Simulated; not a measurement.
The cost of calculations on C2H8BNSi

C2H8BNSi (SMILES CN1BC1[SiH3]) has 13 atoms, and is taken here as neutral and with spin multiplicity 1. A run at the CCSD(T)/def2-TZVPP level (278 basis functions) finished in 2.4 min, on 4 threads of an Arm Neoverse V2. Every run below took under five minutes.

Neighbour distances include: Si–C 1.86 Å, C–N 1.42 to 1.48 Å, B–N 1.34 Å, B–C 1.58 Å. Single points, computed with an electronic-structure code. Hardware for each run: 4 threads of an Arm Neoverse V2.

Method     Basis                       Energy (hartree)  Correlation energy (hartree)  HOMO–LUMO gap (eV)  Dipole (D)  Wall time  Notes
LDA        def2-TZVPP (278 functions)  −447.48869        –                             4.76                –           1.1 s
BLYP-D4    def2-TZVPP (278 functions)  −450.08809        –                             4.88                –           2.0 s
B97M-V     def2-TZVPP (278 functions)  −450.07951        –                             5.41                –           8.5 s
r²SCAN-D4  def2-TZVPP (278 functions)  −450.02424        –                             5.39                1.87        4.2 s      also forces
HSE06-D4   def2-TZVPP (278 functions)  −449.81831        –                             6.22                –           2.7 s
PBE0-D4    def2-TZVPP (278 functions)  −449.83541        –                             7.00                –           2.5 s
ωB97X-V    def2-TZVPP (278 functions)  −450.05985        –                             11.40               –           7.0 s
PBE-QIDH   def2-TZVPP (278 functions)  −449.71667        –                             –                   –           4.8 s      9 frozen orbitals
MP2        def2-QZVPP (538 functions)  −449.32844        −0.82341                      –                   –           21 s       9 frozen orbitals
RPA@PBE    def2-TZVPP (278 functions)  −449.75866        −1.32608                      –                   –           4.8 s      9 frozen orbitals
CCSD(T)    def2-TZVPP (278 functions)  −449.34584        −0.85742                      –                   –           2.4 min    9 frozen orbitals

At the same numerical settings on the same kind of machine, PBE-QIDH/def2-TZVPP took about 4.1 times as long as LDA/def2-TZVPP, RPA@PBE/def2-TZVPP about 4.1 times and CCSD(T)/def2-TZVPP about 120 times. No ratio to LDA/def2-TZVPP is drawn for r²SCAN-D4/def2-TZVPP or MP2/def2-QZVPP, since the runs differ in settings.

The CCSD(T)/def2-TZVPP run was launched with:
    dft run in.yaml --threads 4 --pin off --events-out ev --progress --plain --max-ram 10444MiB

Each time is the wall time of a single run on a host shared with other jobs, which makes it rough. The times of the program are those of a development build of December 2026. Unless noted, its times include a search for a lower state from other starts. Results belong to these settings; their convergence is not shown here.
